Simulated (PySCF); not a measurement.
C5H4FNO2 at 2 levels of theory: results, times and hardware

C5H4FNO2 (SMILES CC(=O)c1cc(F)on1) has 13 atoms, and is taken here as neutral and with spin multiplicity 1. An NMR calculation at the PBE0/pcSseg-1 level (173 basis functions) finished in 21 s in PySCF, on 1 thread of an Arm Neoverse V1. Every run below took under a minute.

Neighbour distances include: C–F 1.31 Å, N–O 1.35 Å, C–O 1.21 to 1.33 Å, C–N 1.31 Å. NMR calculations, computed with PySCF 2.14.0 (with in-house routines). Settings: density fitting. Hardware for each run: 1 thread of an Arm Neoverse V1.

Method     Basis                         Mean C shielding (ppm)  Mean H shielding (ppm)  HOMO–LUMO gap (eV)  Wall time  Notes
CAM-B3LYP  ANO-RCC-VDZP (146 functions)  58.2                    28.26                   8.65                47 s
PBE0       pcSseg-1 (173 functions)      53.7                    28.09                   5.98                21 s       also field gradients

No ratio is drawn from the two times, since the runs differ in settings.

Times are wall-clock times, each measured once on a host shared with other jobs, which makes it rough. Results belong to these settings; their convergence is not shown here.
